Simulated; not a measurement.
# What MP2 and CCSD(T) cost for VN3H6S

VN3H6S has 11 atoms, and is taken here as neutral and with spin multiplicity 3, which need not be its ground state. A run at the CCSD(T)/def2-SVP level (121 basis functions) finished in 1.9 min, on 2 threads of an Intel Xeon Platinum 8259CL (Cascade Lake). Every run below took under five minutes.

Neighbour distances: V–S 2.33 Å, V–N 1.86 to 2.08 Å, N–S 1.78 Å, N–H 1.02 Å. Single points, computed with an electronic-structure code. Settings: unrestricted. Each one ran with 2 threads of an Intel Xeon Platinum 8259CL (Cascade Lake).
- MP2 (def2-TZVPP, 283 functions; 13 frozen orbitals): 74 s; energy −1508.67473 hartree, correlation energy −1.25735 hartree
- CCSD(T) (def2-SVP, 121 functions; 13 frozen orbitals): 1.9 min; energy −1507.94780 hartree, correlation energy −1.00628 hartree

No cost ratio is given, since the runs differ in settings.

The CCSD(T)/def2-SVP run was launched with `dft run input.yaml --threads 2 --pin off --max-ram 5220MiB --events-out events.jsonl --progress --plain --runs-dir runs`.

Each time is the wall time of a single run on a host shared with other jobs, which makes it rough. The times of the program are those of a development build of December 2026. Unless noted, its times include a search for a lower state from other starts. The results hold for the settings shown, and need not be converged.
